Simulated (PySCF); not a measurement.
# CH5ClFPSi: results and run times by method

CH5ClFPSi (SMILES FC(Cl)[SiH2]P) has 10 atoms, and is taken here as neutral and with spin multiplicity 1. A run at the MP2/def2-SVP level (107 basis functions) took 16 s in PySCF, on 1 thread of an Intel Xeon 6975P-C (Granite Rapids). Every run below took under five minutes.

Neighbour distances include: Si–P 2.24 Å, C–Cl 1.79 Å, Si–C 1.94 Å, C–F 1.36 Å. Single points, run with PySCF 2.14.0. Each one ran with 1 thread of an Intel Xeon 6975P-C (Granite Rapids).

| Method | Basis | Energy (hartree) | Correlation energy (hartree) | HOMO–LUMO gap (eV) | Dipole (D) | Wall time | Notes |
| --- | --- | --- | --- | --- | --- | --- | --- |
| TPSS | aug-cc-pVDZ (172 functions) | −1232.10206 | – | 5.80 | 1.53 | 1.7 min | also forces |
| HF | def2-SVP (107 functions) | −1228.91533 | – | 14.19 | 1.73 | 7.2 s | also forces |
| B3LYP | 6-31G* (97 functions) | −1231.97892 | – | 7.38 | 1.46 | 29 s | Cartesian functions; also forces |
| PBE0 | aug-cc-pVDZ (172 functions) | −1231.46971 | – | 7.45 | 1.56 | 74 s | also forces |
| B2PLYP | pcseg-1 (107 functions) | −1231.35892 | – | – | – | 22 s | 17 frozen orbitals |
| MP2 | def2-SVP (107 functions) | −1229.58948 | −0.67415 | – | – | 16 s | 17 frozen orbitals; also forces |

At the same numerical settings on the same kind of machine, PBE0/aug-cc-pVDZ took about 0.71 times as long as TPSS/aug-cc-pVDZ. A ratio under one can come from fewer iterations or a quieter host. No ratio to TPSS/aug-cc-pVDZ is drawn for B3LYP/6-31G*, B2PLYP/pcseg-1 or MP2/def2-SVP, since the runs differ in settings.

The MP2/def2-SVP run was launched with `OMP_NUM_THREADS=1 python input.py`.

Times are wall-clock times, each measured once on a shared host, where other jobs can slow it. Results belong to these settings; their convergence is not shown here.
